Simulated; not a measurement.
# How long does PBE0 take for C4H8F8Si4?

C4H8F8Si4 has 24 atoms, and is taken here with a charge of +1 and with spin multiplicity 2. A run at the PBE0-D4/def2-TZVP level (568 basis functions) took 6.0 s, on one NVIDIA H100 GPU and 2 threads of an AMD EPYC 7R13 (Zen 3). Every run below took under a minute.

Neighbour distances: Si–F 1.62 to 1.63 Å, Si–C 1.85 to 1.86 Å, C–H 1.10 to 1.11 Å. Single points, computed with an electronic-structure code. Settings: def2-TZVP (568 functions); unrestricted; no search from other starts; density fitting. Hardware for each run: one NVIDIA H100 GPU and 2 threads of an AMD EPYC 7R13 (Zen 3).
- PBE-D4 (started from an earlier run): 6.5 s; energy −2113.18497 hartree
- HF (started from an earlier run): 7.0 s; energy −2108.09632 hartree
- PBE0-D4: 6.0 s; energy −2113.28811 hartree

No ratio to PBE-D4 is drawn for PBE0-D4, since the runs differ in settings.

The starting geometry is the same as above. Geometry optimisation, run with an electronic-structure code. Settings: def2-SVP (280 functions); unrestricted; no search from other starts. r²SCAN-D4 took 21 s on one NVIDIA H100 GPU and 2 threads of an AMD EPYC 7R13 (Zen 3). Result: energy −2112.59001 hartree.

The PBE0-D4/def2-TZVP run was launched with `dft run in.yaml --threads 2 --pin off --events-out ev --progress --plain --max-ram 32768MiB --backend cuda --devices 0, --max-vram 18GiB`.

Times are wall-clock times, each measured once on a host shared with other jobs, which makes it rough. Other jobs may have used the GPU too. The times of the program are those of a development build of December 2026. The results hold for the settings shown, and need not be converged.
